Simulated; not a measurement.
# How long does PBE0 take for Zr2O4?

Zr2O4 has 6 atoms, and is taken here as neutral and with spin multiplicity 1. A run at the PBE0-D4/def2-TZVPD level (240 basis functions) took 3.7 s, on 4 threads of an Arm Neoverse V2. Every run below took under ten seconds.

Neighbour distances: Zr–Zr 3.02 Å, Zr–O 1.81 to 2.01 Å. Single points, run with an electronic-structure code. Settings: def2-TZVPD (240 functions); no search from other starts; core potential. Each one ran with 4 threads of an Arm Neoverse V2.
- PBE-D4 (started from an earlier run): 2.7 s; energy −395.18555 hartree, HOMO–LUMO gap 2.88 eV
- r²SCAN-D4 (started from an earlier run): 4.9 s; energy −395.35016 hartree, HOMO–LUMO gap 3.53 eV
- PBE0-D4: 3.7 s; energy −395.08426 hartree, HOMO–LUMO gap 4.96 eV

No ratio to PBE-D4 is drawn for r²SCAN-D4 or PBE0-D4, because of different settings or a start from an earlier run.

The PBE0-D4 run was launched with `dft run in.yaml --threads 4 --pin off --events-out ev --progress --plain --max-ram 4787MiB`.

Times are wall-clock times, each measured once on a host shared with other jobs, which makes it rough. The program was a development build of December 2026, and later builds may differ in speed. The results hold for the settings shown, and need not be converged.
